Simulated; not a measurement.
# CH5AlFSi at 2 levels of theory: results, times and hardware

CH5AlFSi (SMILES [F][AlH][CH][SiH3]) has 9 atoms, and is taken here as neutral and with spin multiplicity 2. A run at the r²SCAN-D4/def2-SVP level (89 basis functions) finished in 2.5 s, on 2 threads of an Arm Neoverse V2. Every run below took under ten seconds.

Neighbour distances include: Al–F 1.65 Å, Si–C 1.87 Å, Al–C 1.95 Å, Si–H 1.46 to 1.47 Å. Single points, run with an electronic-structure code. Settings: unrestricted. Each run used 2 threads of an Arm Neoverse V2.
- r²SCAN-D4 (def2-SVP, 89 functions; no search from other starts): 2.5 s; energy −672.49062 hartree
- HF (STO-3G, 33 functions): 0.14 s; energy −662.97711 hartree

No cost ratio is given, since the runs differ in settings.

The r²SCAN-D4/def2-SVP run was launched with `dft run input.yaml --threads 2 --pin off --max-ram 4350MiB --events-out events.jsonl --progress --plain --runs-dir runs`.

Times are wall-clock times, each measured once on a host shared with other jobs, which makes it rough. The times of the program are those of a development build of December 2026. Unless noted, its times include a search for a lower state from other starts. Results belong to these settings; their convergence is not shown here.
